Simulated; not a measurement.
How long does r²SCAN take for CH2BGa?

CH2BGa (SMILES B=[C-][GaH+]) has 5 atoms, and is taken here as neutral and with spin multiplicity 1. A run at the r²SCAN-D4/def2-SVP level (70 basis functions) took 0.95 s, on 2 threads of an Arm Neoverse V1. Every run below took under ten seconds.

Neighbour distances: Ga–C 1.86 Å, B–C 1.35 Å, Ga–H 1.63 Å, B–H 1.15 Å. Single points, run with an electronic-structure code. Hardware for each run: 2 threads of an Arm Neoverse V1.

Method     Basis                    Energy (hartree)  Wall time  Notes
r²SCAN-D4  def2-SVP (70 functions)  −1988.54784       0.95 s     no search from other starts
HF         STO-3G (30 functions)    −1963.65903       0.12 s

No ratio is drawn from the two times, since the runs differ in settings.

The r²SCAN-D4/def2-SVP run was launched with:
    dft run input.yaml --threads 2 --pin off --max-ram 4350MiB --events-out events.jsonl --progress --plain --runs-dir runs

Each time is the wall time of a single run on a host shared with other jobs, which makes it rough. The program was a development build of December 2026, and later builds may differ in speed. Unless noted, its times include a search for a lower state from other starts. The results hold for the settings shown, and need not be converged.
